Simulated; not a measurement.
# The cost of calculations on MoSe2

The system is a crystal of composition MoSe2. A run at the HSE06 level (3 atoms, 4×4×4 k mesh) took 25 s, on 4 threads of an Arm Neoverse N1. Every run below took under a minute.

Cell: 3 atoms, space group R-3m, edges of 6.757 Å, angles of 28.1°, 20.21 Å³ per atom. Single points with forces and stress, computed with an electronic-structure code. Settings: no spin polarisation.

| Method | Basis | k mesh | Gap (eV) | Pressure (GPa) | Largest force (eV/Å) | Wall time | Hardware | Notes |
| --- | --- | --- | --- | --- | --- | --- | --- | --- |
| PBE | PAW, 420 eV | 10×10×10 | none | 2.4 | 0.241 | 5.8 s | 2 threads, Arm Neoverse V1 | also bands on a path |
| r²SCAN | PAW, 500 eV | 6×6×6 | none | 1.3 | 0.064 | 5.4 s | 4 threads, Arm Neoverse N1 | also fields on a grid |
| HSE06 | PAW, 420 eV | 4×4×4 | 0.10 | −1.9 | 0.269 | 25 s | 4 threads, Arm Neoverse N1 |  |

No ratio to PBE is drawn for r²SCAN or HSE06, since the runs differ in hardware and settings.

The HSE06 run was launched with `dft run input.yaml --threads 4 --pin off --max-ram 3686MiB --backend cpu --events-out ev --progress --plain --runs-dir out`.

Times are wall-clock times, each measured once on a shared host, where other jobs can slow it. The program was a development build of December 2026, and later builds may differ in speed. Gaps are read on the k mesh, which can miss the band edges. The results hold for the settings shown, and need not be converged.
